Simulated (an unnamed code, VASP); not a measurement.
# AuTe: PBE and r²SCAN

The system is a crystal of composition AuTe. A relaxation of cell and atoms at the r²SCAN level (2 atoms, 12×12×12 k mesh) finished in 3.7 min in the unnamed code, on 1 thread of an Intel Xeon Platinum 8259CL (Cascade Lake).

Starting cell: 2 atoms, space group F-43m, edges of 4.694 Å, angles of 60°, 36.57 Å³ per atom. Relaxation of cell and atoms, run with the unnamed code. Settings: plane waves to 500 eV with PAW; a 12×12×12 k mesh; no spin polarisation. r²SCAN took 3.7 min on 1 thread of an Intel Xeon Platinum 8259CL (Cascade Lake). Result: relaxed volume 29.94 Å³/atom, no gap.

Starting cell: 2 atoms, space group F-43m, edges of 4.435 Å, angles of 60°, 30.85 Å³ per atom. Relaxation of cell and atoms, run with VASP 6.6.1. Settings: plane waves to 500 eV with PAW (Au, Te); a 16×16×16 k mesh; no spin polarisation. PBE result: relaxed volume 30.88 Å³/atom, no gap.

The r²SCAN run was launched with `dft run input.yaml --threads 1 --pin off --max-ram 2560MiB --backend cpu --events-out ev --progress --plain --runs-dir out`.

Each time is the wall time of a single run on a shared host, where other jobs can slow it. The unnamed code was a development build of December 2026, and later builds may differ in speed. The results hold for the settings shown, and need not be converged.
